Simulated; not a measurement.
# CHClGe: results and run times by method

CHClGe (SMILES [C]1[Cl+][GeH-]1) has 4 atoms, and is taken here as neutral and with spin multiplicity 1. A run at the r²SCAN-D4/def2-SVP level (69 basis functions) needed 1.1 s, on 2 threads of an Arm Neoverse V1. Every run below took under ten seconds.

Neighbour distances: Ge–Cl 2.52 Å, Ge–C 1.84 Å, C–Cl 1.77 Å, Ge–H 1.65 Å. Single points, computed with an electronic-structure code. Hardware for each run: 2 threads of an Arm Neoverse V1.
- r²SCAN-D4 (def2-SVP, 69 functions; no search from other starts): 1.1 s; energy −2575.21494 hartree
- HF (STO-3G, 33 functions): 0.25 s; energy −2544.02064 hartree

No cost ratio is given, since the runs differ in settings.

The r²SCAN-D4/def2-SVP run was launched with `dft run input.yaml --threads 2 --pin off --max-ram 4350MiB --events-out events.jsonl --progress --plain --runs-dir runs`.

Each time is the wall time of a single run on a host shared with other jobs, which makes it rough. The times of the program are those of a development build of December 2026. Unless noted, its times include a search for a lower state from other starts. The results hold for the settings shown, and need not be converged.
